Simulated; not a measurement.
The cost of calculations on CCl2NOSi

CCl2NOSi (SMILES O=C=N[Si](Cl)Cl) has 6 atoms, and is taken here as neutral and with spin multiplicity 2. A run at the CCSD(T)/def2-TZVPP level (219 basis functions) finished in 1.8 min, on 4 threads of an AMD EPYC 9R45 (Zen 5). Every run below took under five minutes.

Neighbour distances: Si–Cl 2.04 Å, Si–N 1.70 Å, C–O 1.16 Å, C–N 1.20 Å. Single points, run with an electronic-structure code. Settings: unrestricted. Hardware for each run: 4 threads of an AMD EPYC 9R45 (Zen 5).

Method     Basis                       Energy (hartree)  Correlation energy (hartree)  Dipole (D)  Wall time  Notes
BLYP-D4    def2-TZVPP (219 functions)  −1378.17825       –                             –           1.1 s
revPBE-D4  def2-TZVPP (219 functions)  −1377.93758       –                             –           1.1 s
B97M-V     def2-TZVPP (219 functions)  −1377.84896       –                             –           3.4 s
r²SCAN-D4  def2-TZVPP (219 functions)  −1378.02803       –                             0.71        2.4 s      also forces
HSE06-D4   def2-TZVPP (219 functions)  −1377.55946       –                             –           2.0 s
LC-ωPBE    def2-TZVPP (219 functions)  −1377.72395       –                             –           1.4 s
PBE0-D4    def2-TZVPP (219 functions)  −1377.58882       –                             –           1.8 s
PBE-QIDH   def2-TZVPP (219 functions)  −1377.29946       –                             –           2.5 s      18 frozen orbitals
MP2        def2-QZVPP (381 functions)  −1376.49753       −1.11240                      –           7.0 s      18 frozen orbitals
RPA@PBE    def2-TZVPP (219 functions)  −1376.87502       −1.61129                      –           1.9 s      18 frozen orbitals
CCSD(T)    def2-TZVPP (219 functions)  −1376.44548       −1.10195                      –           1.8 min    18 frozen orbitals

No ratio to BLYP-D4/def2-TZVPP is drawn for the higher levels, because of different settings or searches for a lower state.

The CCSD(T)/def2-TZVPP run was launched with:
    dft run in.yaml --threads 4 --pin off --events-out ev --progress --plain --max-ram 10444MiB

Each time is the wall time of a single run on a host shared with other jobs, which makes it rough. The program was a development build of December 2026, and later builds may differ in speed. Unless noted, its times include a search for a lower state from other starts. Results belong to these settings; their convergence is not shown here.
